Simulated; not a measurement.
# Timings for CAlOSe: r²SCAN, CCSD(T) and more

CAlOSe (SMILES O=[C][Al+][Se-]) has 4 atoms, and is taken here as neutral and with spin multiplicity 2. A run at the CCSD(T)/def2-SVP level (78 basis functions) needed 15 s, on 2 threads of an Intel Xeon at 2.7 GHz. Every run below took under a minute.

Neighbour distances: Al–Se 2.25 Å, Al–C 2.08 Å, C–O 1.14 Å. Single points, run with an electronic-structure code. Settings: unrestricted. Hardware for each run: 2 threads of an Intel Xeon at 2.7 GHz.
- PBE0 (def2-TZVPD, 177 functions; also forces): 9.6 s; energy −2756.83776 hartree, dipole 3.09 D
- MP2 (def2-TZVPP, 152 functions; 16 frozen orbitals): 32 s; energy −2755.23161 hartree, correlation energy −0.68082 hartree
- CCSD(T) (def2-SVP, 78 functions; 16 frozen orbitals): 15 s; energy −2754.63470 hartree, correlation energy −0.60660 hartree

No ratio to PBE0/def2-TZVPD is drawn for MP2/def2-TZVPP or CCSD(T)/def2-SVP, since the runs differ in settings.

Another geometry was used too. Neighbour distances: Al–Se 2.20 Å, Al–C 2.07 Å, C–O 1.17 Å. Single point, computed with an electronic-structure code. Settings: def2-SVP (78 functions); unrestricted; no search from other starts. r²SCAN-D4 took 2.4 s on 2 threads of an Intel Xeon at 2.7 GHz. Result: energy −2756.75244 hartree.

The CCSD(T)/def2-SVP run was launched with `dft run input.yaml --threads 2 --pin off --max-ram 4350MiB --events-out events.jsonl --progress --plain --runs-dir runs`.

Each time is the wall time of a single run on a host shared with other jobs, which makes it rough. The times of the program are those of a development build of December 2026. Unless noted, its times include a search for a lower state from other starts. Results belong to these settings; their convergence is not shown here.
